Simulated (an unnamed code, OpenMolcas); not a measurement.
# The cost of calculations on CH2O3

CH2O3 has 6 atoms, and is taken here as neutral and with spin multiplicity 1. A run at the CCSD(T)/def2-TZVPP level (152 basis functions) took 10 s in the unnamed code, on 4 threads of an Arm Neoverse V2.

Neighbour distances: C–O 1.20 to 1.33 Å, O–H 0.96 Å. The geometry need not be a minimum. Single points, run with the unnamed code. Hardware for each run: 4 threads of an Arm Neoverse V2.

| Method | Basis | Energy (hartree) | Correlation energy (hartree) | HOMO–LUMO gap (eV) | Wall time | Notes |
| --- | --- | --- | --- | --- | --- | --- |
| LDA | def2-TZVPP (152 functions) | −263.18587 | – | – | 0.35 s |  |
| PBE-D4 | def2-TZVPP (152 functions) | −264.85793 | – | – | 0.55 s |  |
| B97M-V | def2-TZVPP (152 functions) | −265.06049 | – | – | 1.9 s |  |
| r²SCAN-D4 | def2-TZVPP (152 functions) | −265.00270 | – | – | 1.1 s |  |
| B3LYP-D4 | def2-TZVPP (152 functions) | −265.13396 | – | – | 0.75 s |  |
| PBE0-D4 | def2-TZVPP (152 functions) | −264.85144 | – | 9.34 | 0.70 s |  |
| ωB97M-V | def2-TZVPP (152 functions) | −265.05742 | – | – | 2.1 s |  |
| B2PLYP | def2-TZVPP (152 functions) | −264.95637 | – | – | 1.2 s | 4 frozen orbitals |
| MP2 | def2-QZVPP (288 functions) | −264.70897 | −0.92281 | – | 3.2 s | 4 frozen orbitals |
| RPA@PBE | def2-TZVPP (152 functions) | −265.01355 | −1.28912 | – | 1.2 s | 4 frozen orbitals |
| CCSD(T) | def2-TZVPP (152 functions) | −264.66581 | −0.89150 | – | 10 s | 4 frozen orbitals |

At the same numerical settings on the same kind of machine, B2PLYP/def2-TZVPP took about 0.65 times as long as B97M-V/def2-TZVPP, RPA@PBE/def2-TZVPP about 0.65 times and CCSD(T)/def2-TZVPP about 5.4 times. A ratio under one can come from fewer iterations or a quieter host. No ratio to B97M-V/def2-TZVPP is drawn for B3LYP-D4/def2-TZVPP, PBE0-D4/def2-TZVPP or MP2/def2-QZVPP, because of different settings or a very short run.

Neighbour distances at the start: C–O 1.19 to 1.36 Å, O–H 0.97 Å. Geometry optimisations, run with the unnamed code. Each run used 4 threads of an Intel Xeon 6975P-C (Granite Rapids).

| Method | Basis | Energy (hartree) | Correlation energy (hartree) | Dipole (D) | Wall time | Notes |
| --- | --- | --- | --- | --- | --- | --- |
| PBE | def2-TZVP (136 functions) | −264.85094 | – | 3.10 | 3.5 s |  |
| HF | cc-pVTZ (148 functions) | −263.76031 | – | 3.41 | 3.8 s |  |
| ωB97X-V | def2-TZVP (136 functions) | −265.03522 | – | 3.22 | 8.9 s |  |
| B2PLYP | def2-TZVP (136 functions) | −264.94873 | – | – | 12 s | 4 frozen orbitals |
| MP2 | cc-pVTZ (148 functions) | −264.61706 | −0.86082 | – | 9.2 s | 4 frozen orbitals |

No ratio to PBE/def2-TZVP is drawn for ωB97X-V/def2-TZVP, B2PLYP/def2-TZVP or MP2/cc-pVTZ, because of different settings or possibly different numbers of steps.

Another geometry was used too. Neighbour distances: C–O 1.20 to 1.33 Å, O–H 0.97 Å. Single points, run with OpenMolcas 26.06. Hardware for each run: 1 thread of an Intel Xeon 6975P-C (Granite Rapids).

| Method | Basis | Energy (hartree) | Correlation energy (hartree) | HOMO–LUMO gap (eV) | Dipole (D) | Notes |
| --- | --- | --- | --- | --- | --- | --- |
| PBE | 6-311+G** (100 functions) | −264.82179 | – | 6.11 | 0.25 | also forces |
| HF | aug-cc-pVDZ (110 functions) | −263.69987 | – | 14.04 | 0.46 | also forces |
| PBE0 | aug-cc-pVDZ (110 functions) | −264.77585 | – | 8.23 | 0.42 | also forces |
| B2PLYP | 3-21G (40 functions) | −263.21247 | – | – | – | 4 frozen orbitals |
| MP2 | STO-3G (22 functions) | −260.24875 | −0.18135 | – | – | 4 frozen orbitals |

The CCSD(T)/def2-TZVPP run was launched with `dft run in.yaml --threads 4 --pin off --events-out ev --progress --plain --max-ram 9574MiB`.

Each time is the wall time of a single run on a host shared with other jobs, which makes it rough. The times of the unnamed code are those of a development build of December 2026. Unless noted, its times include a search for a lower state from other starts. Results belong to these settings; their convergence is not shown here.
